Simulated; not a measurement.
Timings for Hf2H4O6: PBE, B3LYP and more

Hf2H4O6 has 12 atoms, and is taken here with a charge of −1 and with spin multiplicity 2. A run at the B3LYP-D4/def2-TZVPD level (362 basis functions) took 33 s, on 4 threads of an Arm Neoverse V2, building on an earlier run.

Neighbour distances include: Hf–Hf 3.02 Å, Hf–O 1.92 to 2.20 Å, O–O 1.50 Å, Hf–H 1.85 Å. Single points, computed with an electronic-structure code. Settings: def2-TZVPD (362 functions); unrestricted; no search from other starts; core potential. Each one ran with 4 threads of an Arm Neoverse V2.

Method    Energy (hartree)  Wall time  Notes
PBE-D4    −549.79801        17 s       started from an earlier run
B3LYP-D4  −550.24309        33 s       started from an earlier run
PBE0-D4   −549.68872        45 s

No ratio to PBE-D4 is drawn for B3LYP-D4 or PBE0-D4, because of different settings or a start from an earlier run. The highest filled level lies above zero in at least one run, where the extra charge is then held only by the finite basis.

The B3LYP-D4 run was launched with:
    dft run in.yaml --threads 4 --pin off --events-out ev --progress --plain --max-ram 4787MiB

Times are wall-clock times, each measured once on a shared host, where other jobs can slow it. The program was a development build of December 2026, and later builds may differ in speed. The results hold for the settings shown, and need not be converged.
